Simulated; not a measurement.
# What PBEsol and r²SCAN cost for K2MgCl4

The system is a crystal of composition K2MgCl4. A relaxation of cell and atoms at the r²SCAN+rVV10 level (7 atoms, 6×6×4 k mesh) finished in 1.8 min, on 4 threads of an Arm Neoverse V1. Every run below took under five minutes.

Starting cell: 7 atoms, space group C2/m, edges of 6.637, 6.637 and 8.082 Å, angles of 116°, 116° and 33.8°, 25.11 Å³ per atom. Relaxation of cell and atoms, run with an electronic-structure code. Settings: plane waves to 500 eV with PAW; a 6×6×4 k mesh; no spin polarisation. r²SCAN+rVV10 took 1.8 min on 4 threads of an Arm Neoverse V1. Result: relaxed volume 24.72 Å³/atom, gap 5.74 eV.

Starting cell: 7 atoms, space group P1, edges of 6.619, 6.610 and 8.101 Å, angles of 116.5°, 116.2° and 34.4°, 25.35 Å³ per atom. Relaxation of cell and atoms, computed with an electronic-structure code. Further output: fields on a grid. Settings: plane waves to 420 eV with PAW; a 6×6×4 k mesh; no spin polarisation. PBEsol took 75 s on 4 threads of an Arm Neoverse V1. Result: relaxed volume 25.07 Å³/atom, gap 4.85 eV.

The r²SCAN+rVV10 run was launched with `dft run input.yaml --threads 4 --pin off --max-ram 4608MiB --backend cpu --events-out ev --progress --plain --runs-dir out`.

Times are wall-clock times, each measured once on a host shared with other jobs, which makes it rough. The times of the program are those of a development build of December 2026. Gaps are read on the k mesh, which can miss the band edges. The results hold for the settings shown, and need not be converged.
